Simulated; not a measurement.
# How long does CCSD(T) take for CH3F2In?

CH3F2In (SMILES F[CH2][InH][F]) has 7 atoms, and is taken here as neutral and with spin multiplicity 1. A run at the CCSD(T)/def2-TZVPP level (185 basis functions) finished in 98 s, on 2 threads of an Arm Neoverse V2. Every run below took under five minutes.

Neighbour distances include: In–F 1.97 Å, In–C 2.16 Å, C–F 1.39 Å, In–H 1.70 Å. Single points, run with an electronic-structure code. Settings: core potential. Each run used 2 threads of an Arm Neoverse V2.

| Method | Basis | Energy (hartree) | Correlation energy (hartree) | HOMO–LUMO gap (eV) | Dipole (D) | Wall time | Notes |
| --- | --- | --- | --- | --- | --- | --- | --- |
| LDA | def2-TZVPP (185 functions) | −427.87151 | – | 4.20 | – | 1.1 s |  |
| BLYP-D4 | def2-TZVPP (185 functions) | −429.76972 | – | 4.20 | – | 1.9 s |  |
| B97M-V | def2-TZVPP (185 functions) | −429.76589 | – | 4.63 | – | 9.0 s |  |
| r²SCAN-D4 | def2-TZVPP (185 functions) | −429.80163 | – | 4.84 | 1.70 | 4.7 s | also forces |
| HSE06-D4 | def2-TZVPP (185 functions) | −429.58637 | – | 5.59 | – | 2.8 s |  |
| PBE0-D4 | def2-TZVPP (185 functions) | −429.59836 | – | 6.35 | – | 2.5 s |  |
| ωB97X-V | def2-TZVPP (185 functions) | −429.73669 | – | 10.42 | – | 7.5 s |  |
| B2PLYP | def2-TZVPP (185 functions) | −429.47958 | – | – | – | 4.8 s | 7 frozen orbitals |
| MP2 | def2-QZVPP (343 functions) | −429.02452 | −1.21029 | – | – | 13 s | 7 frozen orbitals |
| RPA@PBE | def2-TZVPP (185 functions) | −429.18666 | −1.45003 | – | – | 5.5 s | 7 frozen orbitals |
| CCSD(T) | def2-TZVPP (185 functions) | −428.80191 | −1.00066 | – | – | 98 s | 7 frozen orbitals |

At the same numerical settings on the same kind of machine, B2PLYP/def2-TZVPP took about 4.6 times as long as LDA/def2-TZVPP, RPA@PBE/def2-TZVPP about 5.2 times and CCSD(T)/def2-TZVPP about 93 times. No ratio to LDA/def2-TZVPP is drawn for r²SCAN-D4/def2-TZVPP or MP2/def2-QZVPP, since the runs differ in settings.

The CCSD(T)/def2-TZVPP run was launched with `dft run in.yaml --threads 2 --pin off --events-out ev --progress --plain --max-ram 4352MiB`.

Times are wall-clock times, each measured once on a host shared with other jobs, which makes it rough. The times of the program are those of a development build of December 2026. Unless noted, its times include a search for a lower state from other starts. Results belong to these settings; their convergence is not shown here.
